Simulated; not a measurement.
# Timings for W3O5: PBE, MP2 and more

W3O5 has 8 atoms, and is taken here as neutral and with spin multiplicity 3, which need not be its ground state. A run at the MP2/def2-TZVP level (275 basis functions) took 10 s, on 4 threads of an AMD EPYC 9R45 (Zen 5), building on an earlier run. Every run below took under a minute.

Neighbour distances: W–W 2.48 to 2.67 Å, W–O 1.71 to 1.98 Å. Single points, computed with an electronic-structure code. Settings: def2-TZVP (275 functions); unrestricted; no search from other starts; core potential; started from an earlier run. Each run used 4 threads of an AMD EPYC 9R45 (Zen 5).
- LDA: 2.3 s; energy −574.96154 hartree
- PBE-D4: 4.4 s; energy −577.65875 hartree
- B97M-V: 18 s; energy −577.72709 hartree
- r²SCAN-D4: 11 s; energy −577.80924 hartree
- PBE0-D4: 35 s; energy −577.41377 hartree
- MP2 (5 frozen orbitals): 10 s; energy −576.17720 hartree, correlation energy −2.37029 hartree

No ratio to PBE-D4 is drawn for the higher levels, because of a start from an earlier run. ⟨S²⟩ of the unrestricted determinant reaches 3.61, against 2.00 for a pure spin state.

The MP2 run was launched with `dft run in.yaml --threads 4 --pin off --events-out ev --progress --plain --max-ram 4787MiB`.

Each time is the wall time of a single run on a host shared with other jobs, which makes it rough. The program was a development build of December 2026, and later builds may differ in speed. The results hold for the settings shown, and need not be converged.
